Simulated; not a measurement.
Timings for MgSi24O48: PBEsol and HSE06

The system is a supercell of composition MgSi24O48 with a charge of +1 per cell. A run at the HSE06 level (73 atoms, 1×1×1 shifted k mesh) took 36 s, on one NVIDIA GB300 GPU and 8 threads of an Arm Neoverse V2. Every run below took under a minute.

Cell: 73 atoms, edges of 9.902, 9.902 and 10.886 Å, angles of 90°, 90° and 120°, 12.66 Å³ per atom. Single point with forces, populations and analysis of states, run with an electronic-structure code. Settings: plane waves to 420 eV with PAW; a 1×1×1 shifted k mesh; spin-polarised; symmetry off. HSE06 took 36 s on one NVIDIA GB300 GPU and 8 threads of an Arm Neoverse V2. Result: gap 1.66 eV, largest force 0.309 eV/Å, net moment 1.00 μB.

Starting cell: 73 atoms, edges of 9.902, 9.902 and 10.886 Å, angles of 90°, 90° and 120°, 12.66 Å³ per atom. Its atoms' positions may differ from those above. Relaxation of the atoms, run with an electronic-structure code. Further output: populations. Settings: plane waves to 420 eV with PAW; a 1×1×1 shifted k mesh; spin-polarised; symmetry off. PBEsol took 23 s on one NVIDIA GB300 GPU and 8 threads of an Arm Neoverse V2. Result: gap 0.79 eV, net moment 1.00 μB.

The HSE06 run was launched with:
    dft run in.yaml --threads 8 --pin off --max-ram 118750MiB --runs-dir r --events-out ev --progress --plain --backend cuda --devices 0,

Each time is the wall time of a single run on a shared host, where other jobs can slow it. Other jobs may have used the GPU too. The times of the program are those of a development build of December 2026. With spin, its times can include a search for a lower state. Gaps lie between the cell's highest filled and lowest empty level on the k mesh. The 1×1×1 mesh is coarse, and a denser one would cost more. The results hold for the settings shown, and need not be converged.
